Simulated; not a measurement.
# The cost of calculations on Co2Si4

Co2Si4 has 6 atoms, and is taken here with a charge of +1 and with spin multiplicity 2. A run at the PBE0-D4/def2-TZVP level (238 basis functions) needed 2.7 min, on 4 threads of an Arm Neoverse V1. Every run below took under five minutes.

Neighbour distances: Co–Si 2.14 to 2.52 Å, Si–Si 2.35 to 2.64 Å. Single points, run with an electronic-structure code. Settings: def2-TZVP (238 functions); unrestricted; no search from other starts. Hardware for each run: 4 threads of an Arm Neoverse V1.
- PBE-D4 (started from an earlier run): 22 s; energy −3922.35531 hartree
- r²SCAN-D4 (started from an earlier run): 75 s; energy −3923.19949 hartree
- PBE0-D4: 2.7 min; energy −3922.33053 hartree

No ratio to PBE-D4 is drawn for r²SCAN-D4 or PBE0-D4, because of different settings or a start from an earlier run. ⟨S²⟩ of the unrestricted determinant reaches 2.45, against 0.75 for a pure spin state.

The PBE0-D4 run was launched with `dft run in.yaml --threads 4 --pin off --events-out ev --progress --plain --max-ram 4787MiB`.

Times are wall-clock times, each measured once on a host shared with other jobs, which makes it rough. The times of the program are those of a development build of December 2026. The results hold for the settings shown, and need not be converged.
